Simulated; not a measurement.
# How long does CCSD(T) take for C3H8Sn?

C3H8Sn has 12 atoms, and is taken here as neutral and with spin multiplicity 1. A run at the CCSD(T)/def2-TZVP level (191 basis functions) took 77 s, on 4 threads of an Arm Neoverse V1, building on an earlier run.

Neighbour distances: Sn–C 2.20 Å, C–C 1.35 to 1.49 Å, Sn–H 1.73 Å, C–H 1.10 to 1.11 Å. Single points, run with an electronic-structure code. Settings: def2-TZVP (191 functions); no search from other starts; core potential; started from an earlier run. Hardware for each run: 4 threads of an Arm Neoverse V1.

| Method | Energy (hartree) | Correlation energy (hartree) | HOMO–LUMO gap (eV) | Dipole (D) | Wall time | Notes |
| --- | --- | --- | --- | --- | --- | --- |
| BLYP-D4 | −333.31404 | – | 4.57 | – | 1.7 s |  |
| PBE-D4 | −333.25135 | – | 4.62 | – | 1.6 s |  |
| B97M-V | −333.42829 | – | 5.05 | – | 7.0 s |  |
| r²SCAN-D4 | −333.42410 | – | 5.04 | 0.55 | 3.7 s | also forces |
| BHLYP-D4 | −333.27904 | – | 8.29 | – | 2.2 s |  |
| PBE0-D4 | −333.28039 | – | 6.55 | – | 2.1 s |  |
| ωB97M-V | −333.29316 | – | 10.29 | – | 7.5 s |  |
| RPA@PBE | −332.86299 | −1.31479 | – | – | 4.5 s | 7 frozen orbitals |
| CCSD(T) | −332.49115 | −0.89232 | – | – | 77 s | 7 frozen orbitals |

No ratio to PBE-D4 is drawn for the higher levels, because of different settings or a start from an earlier run.

Another geometry was used too. Neighbour distances: Sn–C 2.19 Å, C–C 1.34 to 1.49 Å, Sn–H 1.71 to 1.72 Å, C–H 1.09 to 1.10 Å. Single points, run with an electronic-structure code. Settings: def2-TZVP (191 functions); no search from other starts; core potential; started from an earlier run. Hardware for each run: 2 threads of an AMD EPYC 9R14 (Zen 4).

| Method | Energy (hartree) | Correlation energy (hartree) | HOMO–LUMO gap (eV) | Wall time | Notes |
| --- | --- | --- | --- | --- | --- |
| LDA | −331.93521 | – | 4.65 | 1.1 s |  |
| PBE-QIDH | −333.05196 | – | – | 4.6 s | 7 frozen orbitals |
| MP2 | −332.41941 | −0.81855 | – | 2.4 s | 7 frozen orbitals |

No ratio to LDA is drawn for PBE-QIDH or MP2, because of a start from an earlier run.

The CCSD(T) run was launched with `dft run in.yaml --threads 4 --pin off --events-out ev --progress --plain --max-ram 3916MiB`.

Each time is the wall time of a single run on a shared host, where other jobs can slow it. The times of the program are those of a development build of December 2026. The results hold for the settings shown, and need not be converged.
